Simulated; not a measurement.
# What r²SCAN and CCSD(T) cost for C5H4ClF3

C5H4ClF3 (SMILES C=CC=C(Cl)C(F)(F)F) has 13 atoms, and is taken here as neutral and with spin multiplicity 1. A run at the CCSD(T)/def2-SVP level (150 basis functions) took 3.6 min, on 2 threads of an Intel Xeon at 2.5 GHz (Skylake/Cascade Lake). Every run below took under five minutes.

Neighbour distances: C–Cl 1.73 Å, C–F 1.34 Å, C–C 1.35 to 1.51 Å, C–H 1.09 to 1.10 Å. Single points, run with an electronic-structure code. Each one ran with 2 threads of an Intel Xeon at 2.5 GHz (Skylake/Cascade Lake).
- MP2 (def2-TZVPP, 346 functions; 13 frozen orbitals): 70 s; energy −951.39100 hartree, correlation energy −1.72124 hartree
- CCSD(T) (def2-SVP, 150 functions; 13 frozen orbitals): 3.6 min; energy −950.35400 hartree, correlation energy −1.43048 hartree

No cost ratio is given, since the runs differ in settings.

Another geometry was used too. Neighbour distances: C–Cl 1.73 Å, C–F 1.34 Å, C–C 1.33 to 1.51 Å, C–H 1.08 Å. Single point, run with an electronic-structure code. Settings: def2-SVP (150 functions); no search from other starts. r²SCAN-D4 took 9.3 s on 2 threads of an Intel Xeon at 2.5 GHz (Skylake/Cascade Lake). Result: energy −951.85226 hartree, HOMO–LUMO gap 3.89 eV.

The CCSD(T)/def2-SVP run was launched with `dft run input.yaml --threads 2 --pin off --max-ram 5220MiB --events-out events.jsonl --progress --plain --runs-dir runs`.

Each time is the wall time of a single run on a host shared with other jobs, which makes it rough. The times of the program are those of a development build of December 2026. Unless noted, its times include a search for a lower state from other starts. Results belong to these settings; their convergence is not shown here.
